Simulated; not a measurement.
# C2H6CdSe at 4 levels of theory: results, times and hardware

C2H6CdSe has 10 atoms, and is taken here as neutral and with spin multiplicity 3, which need not be its ground state. A run at the PBE0-D4/def2-TZVP level (186 basis functions) finished in 17 s, on 4 threads of an Intel Xeon at 2.5 GHz.

Neighbour distances: Cd–Se 2.49 Å, Cd–C 2.13 Å, C–Se 1.99 Å, C–H 1.11 Å. Single points, computed with an electronic-structure code. Settings: unrestricted; core potential. Each one ran with 4 threads of an Intel Xeon at 2.5 GHz.

| Method | Basis | Energy (hartree) | Dipole (D) | Wall time | Notes |
| --- | --- | --- | --- | --- | --- |
| PBE-D4 | def2-TZVP (186 functions) | −2648.58925 | – | 9.0 s | no search from other starts; started from an earlier run |
| r²SCAN-D4 | def2-TZVP (186 functions) | −2649.04916 | – | 17 s | no search from other starts; started from an earlier run |
| HSE06-D3(BJ) | def2-mTZVP (125 functions) | −2648.64697 | 1.28 | 40 s | also forces |
| PBE0-D4 | def2-TZVP (186 functions) | −2648.66479 | – | 17 s | no search from other starts |

No ratio to PBE-D4/def2-TZVP is drawn for r²SCAN-D4/def2-TZVP, HSE06-D3(BJ)/def2-mTZVP or PBE0-D4/def2-TZVP, because of different settings or a start from an earlier run.

The PBE0-D4/def2-TZVP run was launched with `dft run in.yaml --threads 4 --pin off --events-out ev --progress --plain --max-ram 3916MiB`.

Times are wall-clock times, each measured once on a host shared with other jobs, which makes it rough. The times of the program are those of a development build of December 2026. Unless noted, its times include a search for a lower state from other starts. Results belong to these settings; their convergence is not shown here.
